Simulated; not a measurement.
The cost of calculations on C4H5FN2

C4H5FN2 (SMILES Nc1c[nH]cc1F) has 12 atoms, and is taken here as neutral and with spin multiplicity 1. A run at the CCSD(T)/def2-SVP level (123 basis functions) needed 50 s, on 2 threads of an Intel Xeon at 2.5 GHz (Skylake/Cascade Lake). Every run below took under a minute.

Neighbour distances include: C–F 1.34 Å, C–N 1.37 to 1.40 Å, C–C 1.38 to 1.42 Å, N–H 1.01 to 1.02 Å. Single points, run with an electronic-structure code. Hardware for each run: 2 threads of an Intel Xeon at 2.5 GHz (Skylake/Cascade Lake).

Method   Basis                       Energy (hartree)  Correlation energy (hartree)  Wall time  Notes
MP2      def2-TZVPP (287 functions)  −364.11922        −1.29497                      29 s       7 frozen orbitals
CCSD(T)  def2-SVP (123 functions)    −363.51367        −1.10993                      50 s       7 frozen orbitals

No cost ratio is given, since the runs differ in settings.

Another geometry was used too. Neighbour distances include: C–F 1.35 Å, C–N 1.36 to 1.39 Å, C–C 1.37 to 1.41 Å, N–H 1.00 to 1.01 Å. Single point, run with an electronic-structure code. Settings: def2-SVP (123 functions); no search from other starts. r²SCAN-D4 took 5.1 s on 2 threads of an Intel Xeon at 2.5 GHz (Skylake/Cascade Lake). Result: energy −364.29087 hartree, HOMO–LUMO gap 4.96 eV.

The CCSD(T)/def2-SVP run was launched with:
    dft run input.yaml --threads 2 --pin off --max-ram 5220MiB --events-out events.jsonl --progress --plain --runs-dir runs

Each time is the wall time of a single run on a shared host, where other jobs can slow it. The times of the program are those of a development build of December 2026. Unless noted, its times include a search for a lower state from other starts. The results hold for the settings shown, and need not be converged.
